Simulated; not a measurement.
# Timings for CH5BeNS: HF and r²SCAN

CH5BeNS has 9 atoms, and is taken here as neutral and with spin multiplicity 1. A run at the r²SCAN-D4/def2-SVP level (80 basis functions) took 1.2 s, on 2 threads of an AMD EPYC 7R43 (Zen 3). Every run below took under ten seconds.

Neighbour distances include: C–S 1.66 Å, Be–S 2.09 Å, C–N 1.30 Å, Be–N 1.66 Å. No bond of normal length joins CH3BeNS, H and H, which come within 0.82 Å. Single points, computed with an electronic-structure code. Each one ran with 2 threads of an AMD EPYC 7R43 (Zen 3).

| Method | Basis | Energy (hartree) | Wall time | Notes |
| --- | --- | --- | --- | --- |
| r²SCAN-D4 | def2-SVP (80 functions) | −508.48454 | 1.2 s | no search from other starts |
| HF | STO-3G (29 functions) | −501.64264 | 0.18 s |  |

No ratio is drawn from the two times, since the runs differ in settings.

The r²SCAN-D4/def2-SVP run was launched with `dft run input.yaml --threads 2 --pin off --max-ram 4350MiB --events-out events.jsonl --progress --plain --runs-dir runs`.

Each time is the wall time of a single run on a host shared with other jobs, which makes it rough. The times of the program are those of a development build of December 2026. Unless noted, its times include a search for a lower state from other starts. Results belong to these settings; their convergence is not shown here.
